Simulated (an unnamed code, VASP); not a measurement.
# How long does r²SCAN take for PtB3?

The system is a crystal of composition PtB3. A relaxation of cell and atoms at the r²SCAN level (4 atoms, 12×12×12 k mesh) took 6.8 min in VASP, with 1 MPI rank on an AMD EPYC (Zen 5).

Starting cell: 4 atoms, space group Pm-3m, edges of 4.090 Å, angles of 90°, 17.11 Å³ per atom. Relaxation of cell and atoms, run with VASP 6.6.1. Settings: plane waves to 550 eV with PAW (B, Pt); a 12×12×12 k mesh; no spin polarisation. r²SCAN took 6.8 min with 1 MPI rank on an AMD EPYC (Zen 5). Result: relaxed volume 17.16 Å³/atom, no gap.

The time of r²SCAN includes a first relaxation with PBE, which took 72 s.

Starting cell: 4 atoms, space group Pm-3m, edges of 3.318 Å, angles of 90°, 9.13 Å³ per atom. Relaxation of cell and atoms, computed with the unnamed code. Settings: plane waves to 420 eV with PAW; a 14×14×14 k mesh; no spin polarisation; PBE. Result: relaxed volume 9.10 Å³/atom, no gap.

Each step of the r²SCAN run was launched with `mpirun -np 1 vasp_std > vasp.out`.

Each time is the wall time of a single run on a host shared with other jobs, which makes it rough. The unnamed code was a development build of December 2026. Results belong to these settings; their convergence is not shown here.
